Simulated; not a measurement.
# SiNH2SF: results and run times by method

SiNH2SF (SMILES N[Si](F)=S) has 6 atoms, and is taken here as neutral and with spin multiplicity 1. A run at the CCSD(T)/def2-TZVP level (148 basis functions) needed 29 s, on 1 thread of an Arm Neoverse V2. Every run below took under a minute.

Neighbour distances: Si–S 1.94 Å, Si–F 1.62 Å, Si–N 1.68 Å, N–H 1.01 Å. Single points, computed with an electronic-structure code. Each run used 1 thread of an Arm Neoverse V2.

| Method | Basis | Energy (hartree) | Correlation energy (hartree) | HOMO–LUMO gap (eV) | Dipole (D) | Wall time | Notes |
| --- | --- | --- | --- | --- | --- | --- | --- |
| PBE0 | def2-TZVPD (184 functions) | −843.28341 | – | 6.24 | 4.07 | 6.6 s | also forces |
| CCSD(T) | def2-TZVP (148 functions) | −842.51927 | −0.78195 | – | – | 29 s | 12 frozen orbitals |

No ratio is drawn from the two times, since the runs differ in settings.

Another geometry was used too. Neighbour distances: Si–S 1.97 Å, Si–F 1.60 Å, Si–N 1.69 Å, N–H 1.00 to 1.01 Å. Single point, run with an electronic-structure code. Settings: def2-SVP (74 functions); no search from other starts. r²SCAN-D4 took 1.5 s on 1 thread of an Arm Neoverse V2. Result: energy −843.13621 hartree.

The CCSD(T)/def2-TZVP run was launched with `dft run input.yaml --threads 1 --pin off --max-ram 2610MiB --events-out events.jsonl --progress --plain --runs-dir runs`.

Each time is the wall time of a single run on a shared host, where other jobs can slow it. The program was a development build of December 2026, and later builds may differ in speed. Unless noted, its times include a search for a lower state from other starts. The results hold for the settings shown, and need not be converged.
